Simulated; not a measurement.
Si2P at 13 levels of theory: results, times and hardware

Si2P has 3 atoms, and is taken here as neutral and with spin multiplicity 4, which need not be its ground state. A run at the CCSDT(Q)/cc-pVDZ level (54 basis functions) finished in 1.9 min, on 1 thread of an AMD EPYC 9R45 (Zen 5). Every run below took under five minutes.

Neighbour distances: Si–P 2.10 Å. Single points, computed with an electronic-structure code. Settings: unrestricted.

Method    Basis                       Energy (hartree)  Correlation energy (hartree)  Wall time  Hardware                                            Notes
PBE       cc-pVDZ (54 functions)      −919.72158        –                             9.5 s      1 thread, AMD EPYC 9R45 (Zen 5)
revPBE    cc-pVDZ (54 functions)      −919.99225        –                             10 s       1 thread, AMD EPYC 9R45 (Zen 5)
r²SCAN    cc-pVDZ (54 functions)      −920.08851        –                             23 s       1 thread, AMD EPYC 9R45 (Zen 5)
HF        cc-pVDZ (54 functions)      −918.46484        –                             4.0 s      1 thread, AMD EPYC 9R45 (Zen 5)
B3LYP     cc-pVDZ (54 functions)      −920.21172        –                             17 s       1 thread, AMD EPYC 9R45 (Zen 5)
PBE0      cc-pVDZ (54 functions)      −919.79491        –                             12 s       1 thread, AMD EPYC 9R45 (Zen 5)
ωB97M-V   cc-pVDZ (54 functions)      −920.10117        –                             18 s       1 thread, AMD EPYC 9R45 (Zen 5)
B2PLYP    cc-pVDZ (54 functions)      −919.77908        –                             7.0 s      1 thread, AMD EPYC 9R45 (Zen 5)                     15 frozen orbitals
MP2       cc-pVDZ (54 functions)      −918.68262        −0.21778                      8.0 s      1 thread, AMD EPYC 9R45 (Zen 5)                     15 frozen orbitals
RPA@PBE   cc-pVDZ (54 functions)      −918.86805        −0.45106                      9.5 s      1 thread, AMD EPYC 9R45 (Zen 5)                     15 frozen orbitals
CCSD(T)   cc-pVDZ (54 functions)      −918.74380        −0.27896                      49 s       1 thread, AMD EPYC 9R45 (Zen 5)                     15 frozen orbitals
CCSD(T)   def2-TZVPP (126 functions)  −918.82643        −0.34511                      50 s       1 × NVIDIA H100 + 2 threads, AMD EPYC 7R13 (Zen 3)  15 frozen orbitals
CCSDT(Q)  cc-pVDZ (54 functions)      −918.74885        −0.28401                      1.9 min    1 thread, AMD EPYC 9R45 (Zen 5)                     15 frozen orbitals

No ratio to PBE/cc-pVDZ is drawn for the higher levels, because of different hardware or settings or searches for a lower state. ⟨S²⟩ of the unrestricted determinant reaches 4.10, against 3.75 for a pure spin state. CCSDT(Q)/cc-pVDZ lies 5.05 millihartree below CCSD(T)/cc-pVDZ. The T1 diagnostic reaches 0.070, so coupled cluster is less dependable here than usual.

Another geometry was used too. Neighbour distances: Si–P 2.16 Å. No bond of normal length joins Si and SiP, which come within 3.02 Å. The geometry need not be a minimum. Single points, computed with an electronic-structure code. Settings: cc-pVTZ (102 functions). Each one ran with one NVIDIA H100 GPU and 2 threads of an AMD EPYC 7R13 (Zen 3).

Method          Energy (hartree)  Wall time  Notes
PBE             −919.73211        3.1 s      unrestricted
SC-NEVPT2(5,5)  −918.76054        3.9 s      frozen core; restricted open-shell

No ratio is drawn from the two times, since the runs differ in settings.

The CCSDT(Q)/cc-pVDZ run was launched with:
    dft run in.yaml --threads 1 --pin off --events-out ev --progress --plain --max-ram 2393MiB

Each time is the wall time of a single run on a host shared with other jobs, which makes it rough. Other jobs may have used the GPU too. The times of the program are those of a development build of December 2026. Unless noted, its times include a search for a lower state from other starts. Results belong to these settings; their convergence is not shown here.
